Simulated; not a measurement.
# AlGeSbH3F: results and run times by method

AlGeSbH3F has 7 atoms, and is taken here as neutral and with spin multiplicity 1. A run at the CCSD(T)/def2-SVP level (105 basis functions) finished in 10 s, on 2 threads of an Intel Xeon Platinum 8375C (Ice Lake). Every run below took under a minute.

Neighbour distances include: Ge–Sb 2.54 Å, Al–Sb 2.99 Å, Al–Ge 2.46 Å, Al–F 1.69 Å. Single points, run with an electronic-structure code. Settings: core potential. Hardware for each run: 2 threads of an Intel Xeon Platinum 8375C (Ice Lake).

| Method | Basis | Energy (hartree) | Correlation energy (hartree) | Wall time | Notes |
| --- | --- | --- | --- | --- | --- |
| MP2 | def2-TZVPP (213 functions) | −2658.77871 | −0.93964 | 7.2 s | 19 frozen orbitals |
| CCSD(T) | def2-SVP (105 functions) | −2657.99913 | −0.64813 | 10 s | 19 frozen orbitals |

No ratio is drawn from the two times, since the runs differ in settings.

Another geometry was used too. Neighbour distances include: Ge–Sb 2.60 Å, Al–Sb 2.73 Å, Al–Ge 2.52 Å, Al–F 1.66 Å. Single point, run with an electronic-structure code. Settings: def2-SVP (105 functions); no search from other starts; core potential. r²SCAN-D4 took 1.6 s on 2 threads of an Intel Xeon Platinum 8375C (Ice Lake). Result: energy −2660.97580 hartree, HOMO–LUMO gap 1.03 eV.

The CCSD(T)/def2-SVP run was launched with `dft run input.yaml --threads 2 --pin off --max-ram 4350MiB --events-out events.jsonl --progress --plain --runs-dir runs`.

Each time is the wall time of a single run on a host shared with other jobs, which makes it rough. The times of the program are those of a development build of December 2026. Unless noted, its times include a search for a lower state from other starts. Results belong to these settings; their convergence is not shown here.
